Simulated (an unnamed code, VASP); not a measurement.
# K8Ta6Nb2O24 at 2 levels of theory: results, times and hardware

The system is an interface cell of composition K8Ta6Nb2O24. A run at the HSE06 level (40 atoms, 4×4×1 k mesh) finished in 22 s in the unnamed code, on one NVIDIA GB200 GPU and 8 threads of an Arm Neoverse V2.

Cell: 40 atoms, edges of 3.985, 3.985 and 31.885 Å, angles of 90°. Single point with forces, populations and analysis of states, computed with the unnamed code. Settings: plane waves to 420 eV with PAW; a 4×4×1 k mesh; no spin polarisation. HSE06 took 22 s on one NVIDIA GB200 GPU and 8 threads of an Arm Neoverse V2. Result: gap 2.87 eV, largest force 0.126 eV/Å.

The cell is the same as above. Single point with forces, stress and fields on a grid, run with VASP 6.6.1. Settings: plane waves to 520 eV with PAW (K_sv, Nb_sv, O, Ta_pv); a 5×5×1 k mesh; no spin polarisation. PBEsol result: gap 1.62 eV, largest force 0.091 eV/Å.

The HSE06 run was launched with `dft run in.yaml --threads 8 --pin off --max-ram 118750MiB --runs-dir r --events-out ev --progress --plain --backend cuda --devices 0, --max-vram 170GiB`.

Each time is the wall time of a single run on a shared host, where other jobs can slow it. Other jobs may have used the GPU too. The times of the unnamed code are those of a development build of December 2026. Gaps lie between the cell's highest filled and lowest empty level on the k mesh. The results hold for the settings shown, and need not be converged.
